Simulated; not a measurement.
# How long does CCSD(T) take for CHBrSi2?

CHBrSi2 (SMILES [Si]=C=[SiH]Br) has 5 atoms, and is taken here as neutral and with spin multiplicity 1. A run at the CCSD(T)/def2-TZVP level (159 basis functions) finished in 54 s, on 2 threads of an Intel Xeon at 2.5 GHz (Skylake/Cascade Lake).

Neighbour distances: Si–Br 2.22 Å, Si–C 1.68 Å, Si–H 1.47 Å. Single points, run with an electronic-structure code. Hardware for each run: 2 threads of an Intel Xeon at 2.5 GHz (Skylake/Cascade Lake).

| Method | Basis | Energy (hartree) | Correlation energy (hartree) | HOMO–LUMO gap (eV) | Dipole (D) | Wall time | Notes |
| --- | --- | --- | --- | --- | --- | --- | --- |
| PBE0 | def2-TZVPD (189 functions) | −3191.22368 | – | 3.91 | 1.13 | 13 s | also forces |
| CCSD(T) | def2-TZVP (159 functions) | −3189.37865 | −0.68346 | – | – | 54 s | 20 frozen orbitals |

No ratio is drawn from the two times, since the runs differ in settings.

Another geometry was used too. Neighbour distances: Si–Br 2.29 Å, Si–C 1.73 to 1.75 Å, Si–H 1.46 Å. Single point, computed with an electronic-structure code. Settings: def2-SVP (87 functions); no search from other starts. r²SCAN-D4 took 2.9 s on 2 threads of an Intel Xeon at 2.5 GHz (Skylake/Cascade Lake). Result: energy −3191.16687 hartree.

The CCSD(T)/def2-TZVP run was launched with `dft run input.yaml --threads 2 --pin off --max-ram 4350MiB --events-out events.jsonl --progress --plain --runs-dir runs`.

Each time is the wall time of a single run on a shared host, where other jobs can slow it. The program was a development build of December 2026, and later builds may differ in speed. Unless noted, its times include a search for a lower state from other starts. The results hold for the settings shown, and need not be converged.
